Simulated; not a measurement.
What PBE and PBE-QIDH cost for C3H7Cl2In

C3H7Cl2In has 13 atoms, and is taken here with a charge of −1 and with spin multiplicity 2. A run at the PBE-QIDH/def2-TZVPD level (322 basis functions) finished in 11 s, on one NVIDIA H100 GPU and 2 threads of an AMD EPYC 7R13 (Zen 3), building on an earlier run. Every run below took under a minute.

Neighbour distances: In–Cl 2.36 Å, In–C 2.16 Å, C–C 1.53 Å, C–H 1.10 Å. Single points, run with an electronic-structure code. Settings: def2-TZVPD (322 functions); unrestricted; no search from other starts; core potential. Each run used one NVIDIA H100 GPU and 2 threads of an AMD EPYC 7R13 (Zen 3).

Method    Energy (hartree)  Wall time  Notes
PBE-D4    −1228.73778       9.0 s      started from an earlier run
PBE0-D4   −1228.82691       9.5 s
PBE-QIDH  −1228.42224       11 s       17 frozen orbitals; started from an earlier run

No ratio to PBE-D4 is drawn for PBE0-D4 or PBE-QIDH, because of different settings or a start from an earlier run. The highest filled level lies above zero in at least one run, where the extra charge is then held only by the finite basis.

The PBE-QIDH run was launched with:
    dft run in.yaml --threads 2 --pin off --events-out ev --progress --plain --max-ram 32768MiB --backend cuda --devices 0, --max-vram 18GiB

Times are wall-clock times, each measured once on a shared host, where other jobs can slow it. Other jobs may have used the GPU too. The times of the program are those of a development build of December 2026. Results belong to these settings; their convergence is not shown here.
